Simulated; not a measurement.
What PBE and PBE0 cost for C20H27IO

C20H27IO has 49 atoms, and is taken here as neutral and with spin multiplicity 3, which need not be its ground state. A run at the PBE0-D4/def2-TZVP level (863 basis functions) took 21 s, on one NVIDIA H100 GPU and 2 threads of an AMD EPYC 7R13 (Zen 3).

Neighbour distances include: O–I 2.14 Å, C–I 2.25 Å, C–C 1.40 to 1.55 Å, O–H 0.98 Å. Single points, computed with an electronic-structure code. Settings: def2-TZVP (863 functions); unrestricted; no search from other starts; density fitting; core potential. Each run used one NVIDIA H100 GPU and 2 threads of an AMD EPYC 7R13 (Zen 3).

Method   Energy (hartree)  Wall time  Notes
PBE-D4   −1150.35776       16 s       started from an earlier run
PBE0-D4  −1150.46226       21 s

No ratio is drawn from the two times, since the runs differ in settings.

The PBE0-D4 run was launched with:
    dft run in.yaml --threads 2 --pin off --events-out ev --progress --plain --max-ram 32768MiB --backend cuda --devices 0, --max-vram 18GiB

Each time is the wall time of a single run on a shared host, where other jobs can slow it. Other jobs may have used the GPU too. The times of the program are those of a development build of December 2026. The results hold for the settings shown, and need not be converged.
